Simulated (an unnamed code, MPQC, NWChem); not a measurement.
# What B97M-V cost for CaI

CaI has 2 atoms, and is taken here with a charge of −1 and with spin multiplicity 1.

Neighbour distances: Ca–I 2.82 Å. Single points, computed with the unnamed code. Settings: unrestricted. Hardware for each run: 1 thread of an Arm Neoverse V1.

| Method | Basis | Energy (hartree) | Wall time | Notes |
| --- | --- | --- | --- | --- |
| B97M-V | def2-SVP (50 functions) | −975.15840 | 20 s | core potential |
| HF | ANO-RCC-VQZP (156 functions) | −7792.41384 | 47 s |  |

No ratio is drawn from the two times, since the runs differ in settings. ⟨S²⟩ of the unrestricted determinant reaches 0.55, against 0.00 for a pure spin state.

Another geometry was used too. Neighbour distances: Ca–I 2.93 Å. Single point with forces, computed with NWChem 7.3.0. Settings: 6-31G*/def2-SVP (50 functions); density fitting with weigend coulomb fitting; core potential; revM06 on 1 thread of an Intel Xeon 6975P-C (Granite Rapids). Result: energy −975.18330 hartree, HOMO–LUMO gap 4.51 eV.

Neighbour distances: Ca–I 2.82 Å. Single point, computed with MPQC 2.3.1. Settings: 6-311G** (101 functions); started from an earlier run; MP2 (23 frozen orbitals) on 1 thread of an Arm Neoverse N1. Result: energy −7594.07914 hartree, correlation energy −0.41094 hartree.

The MP2/6-311G** run was launched with `mpqc mol.in > mol.out`.

Times are wall-clock times, each measured once on a host shared with other jobs, which makes it rough. The times of the unnamed code are those of a development build of December 2026. Unless noted, its times include a search for a lower state from other starts. Results belong to these settings; their convergence is not shown here.
